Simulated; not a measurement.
The cost of calculations on C4H11P

C4H11P (SMILES CCP(C)C) has 16 atoms, and is taken here as neutral and with spin multiplicity 3, which need not be its ground state. A run at the PBE0/def2-SVPD level (192 basis functions) took 2.2 min, on 2 threads of an AMD EPYC (Zen 3). Every run below took under five minutes.

Neighbour distances: C–P 1.85 to 1.87 Å, C–C 1.53 Å, C–H 1.10 to 1.11 Å. Single point, computed with an electronic-structure code. Settings: def2-SVPD (192 functions); unrestricted. PBE0 took 2.2 min on 2 threads of an AMD EPYC (Zen 3). Result: energy −499.67442 hartree.

Another geometry was used too. Neighbour distances: C–P 1.85 to 1.87 Å, C–C 1.52 Å, C–H 1.09 Å. Single point, run with an electronic-structure code. Settings: def2-SVP (129 functions); unrestricted; no search from other starts. r²SCAN-D4 took 14 s on 2 threads of an AMD EPYC (Zen 3). Result: energy −499.85093 hartree.

The PBE0/def2-SVPD run was launched with:
    dft run input.yaml --threads 2 --pin off --max-ram 4350MiB --events-out events.jsonl --progress --plain --runs-dir runs

Each time is the wall time of a single run on a host shared with other jobs, which makes it rough. The times of the program are those of a development build of December 2026. Unless noted, its times include a search for a lower state from other starts. The results hold for the settings shown, and need not be converged.
